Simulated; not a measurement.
# CH4ClGeNSi: results and run times by method

CH4ClGeNSi (SMILES N#[C][GeH]([SiH3])[Cl]) has 9 atoms, and is taken here as neutral and with spin multiplicity 1. A run at the CCSD(T)/def2-SVP level (116 basis functions) needed 11 s, on 2 threads of an Intel Xeon 6975P-C (Granite Rapids). Every run below took under a minute.

Neighbour distances include: Ge–Cl 2.17 Å, Ge–Si 2.38 Å, Ge–C 1.93 Å, C–N 1.17 Å. Single points, run with an electronic-structure code. Hardware for each run: 2 threads of an Intel Xeon 6975P-C (Granite Rapids).
- MP2 (def2-TZVPP, 250 functions; 21 frozen orbitals): 9.3 s; energy −2919.44782 hartree, correlation energy −0.90016 hartree
- CCSD(T) (def2-SVP, 116 functions; 21 frozen orbitals): 11 s; energy −2918.70908 hartree, correlation energy −0.79951 hartree

No cost ratio is given, since the runs differ in settings.

Another geometry was used too. Neighbour distances include: Ge–Cl 2.12 Å, Ge–Si 2.37 Å, Ge–C 1.94 Å, C–N 1.15 Å. Single point, run with an electronic-structure code. Settings: def2-SVP (116 functions); no search from other starts. r²SCAN-D4 took 1.9 s on 2 threads of an Intel Xeon 6975P-C (Granite Rapids). Result: energy −2921.29553 hartree, HOMO–LUMO gap 5.88 eV.

The CCSD(T)/def2-SVP run was launched with `dft run input.yaml --threads 2 --pin off --max-ram 5220MiB --events-out events.jsonl --progress --plain --runs-dir runs`.

Each time is the wall time of a single run on a host shared with other jobs, which makes it rough. The times of the program are those of a development build of December 2026. Unless noted, its times include a search for a lower state from other starts. Results belong to these settings; their convergence is not shown here.
